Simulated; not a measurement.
# How long does CCSDT(Q) take for Si2HO?

Si2HO has 4 atoms, and is taken here as neutral and with spin multiplicity 2. A run at the CCSDT(Q)/cc-pVDZ level (55 basis functions) finished in 1.9 min, on 1 thread of an Arm Neoverse V1. Every run below took under five minutes.

Neighbour distances: Si–O 1.62 to 1.67 Å, Si–H 1.54 Å. Single points, run with an electronic-structure code. Each one ran with 1 thread of an Arm Neoverse V1.

| Method | Basis | Energy (hartree) | Correlation energy (hartree) | Dipole (D) | Wall time | Notes |
| --- | --- | --- | --- | --- | --- | --- |
| PBE | cc-pVDZ (55 functions) | −654.38674 | – | – | 9.5 s | unrestricted |
| r²SCAN | cc-pVDZ (55 functions) | −654.66404 | – | 1.52 | 19 s | unrestricted; also forces |
| HF | cc-pVDZ (55 functions) | −653.27640 | – | – | 3.5 s | unrestricted |
| B3LYP | cc-pVDZ (55 functions) | −654.79901 | – | – | 3.3 s | unrestricted |
| HSE06 | cc-pVDZ (55 functions) | −654.41498 | – | – | 6.5 s | unrestricted |
| ωB97X-V | cc-pVDZ (55 functions) | −654.62664 | – | – | 16 s | unrestricted |
| B2PLYP | cc-pVDZ (55 functions) | −654.44608 | – | – | 8.0 s | 11 frozen orbitals; unrestricted |
| MP2 | cc-pVDZ (55 functions) | −653.59399 | −0.31759 | – | 3.8 s | 11 frozen orbitals; unrestricted |
| RPA@PBE | cc-pVDZ (55 functions) | −653.79920 | −0.57373 | – | 14 s | 11 frozen orbitals; unrestricted |
| SC-NEVPT2(9,9) | cc-pVDZ (55 functions) | −653.57257 | – | – | 18 s | frozen core; restricted open-shell |
| CCSD(T) | cc-pVDZ (55 functions) | −653.64378 | −0.37202 | – | 18 s | 11 frozen orbitals; restricted open-shell; also forces |
| CCSDT | 6-31G (37 functions) | −653.39563 | −0.22158 | – | 19 s | 11 frozen orbitals; unrestricted |
| CCSDT(Q) | cc-pVDZ (55 functions) | −653.64618 | −0.37441 | – | 1.9 min | 11 frozen orbitals; restricted open-shell |

No ratio to PBE/cc-pVDZ is drawn for the higher levels, because of different settings or searches for a lower state. ⟨S²⟩ of the unrestricted determinant reaches 0.91, against 0.75 for a pure spin state. CCSDT(Q)/cc-pVDZ lies 2.40 millihartree below CCSD(T)/cc-pVDZ.

The CCSDT(Q)/cc-pVDZ run was launched with `dft run in.yaml --threads 1 --pin off --events-out ev --progress --plain --max-ram 2393MiB`.

Times are wall-clock times, each measured once on a shared host, where other jobs can slow it. The program was a development build of December 2026, and later builds may differ in speed. Unless noted, its times include a search for a lower state from other starts. The results hold for the settings shown, and need not be converged.
